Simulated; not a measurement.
Si2H6SeO at 2 levels of theory: results, times and hardware

Si2H6SeO (SMILES [SiH3]O[SiH2][SeH]) has 10 atoms, and is taken here as neutral and with spin multiplicity 3, which need not be its ground state. A run at the PBE0/def2-TZVPD level (237 basis functions) took 68 s, on 2 threads of an Intel Xeon at 2.5 GHz (Skylake/Cascade Lake).

Neighbour distances: Si–Se 2.30 Å, Si–O 1.66 to 1.67 Å, Se–H 1.48 Å, Si–H 1.48 to 1.49 Å. Single point, computed with an electronic-structure code. Settings: def2-TZVPD (237 functions); unrestricted. PBE0 took 68 s on 2 threads of an Intel Xeon at 2.5 GHz (Skylake/Cascade Lake). Result: energy −3058.73173 hartree.

Another geometry was used too. Neighbour distances: Si–Se 2.28 Å, Si–O 1.61 to 1.63 Å, Se–H 1.43 Å, Si–H 1.45 to 1.46 Å. Single point, computed with an electronic-structure code. Settings: def2-SVP (112 functions); unrestricted; no search from other starts. r²SCAN-D4 took 6.9 s on 2 threads of an Intel Xeon at 2.5 GHz (Skylake/Cascade Lake). Result: energy −3058.63108 hartree.

The PBE0/def2-TZVPD run was launched with:
    dft run input.yaml --threads 2 --pin off --max-ram 4350MiB --events-out events.jsonl --progress --plain --runs-dir runs

Each time is the wall time of a single run on a shared host, where other jobs can slow it. The times of the program are those of a development build of December 2026. Unless noted, its times include a search for a lower state from other starts. The results hold for the settings shown, and need not be converged.
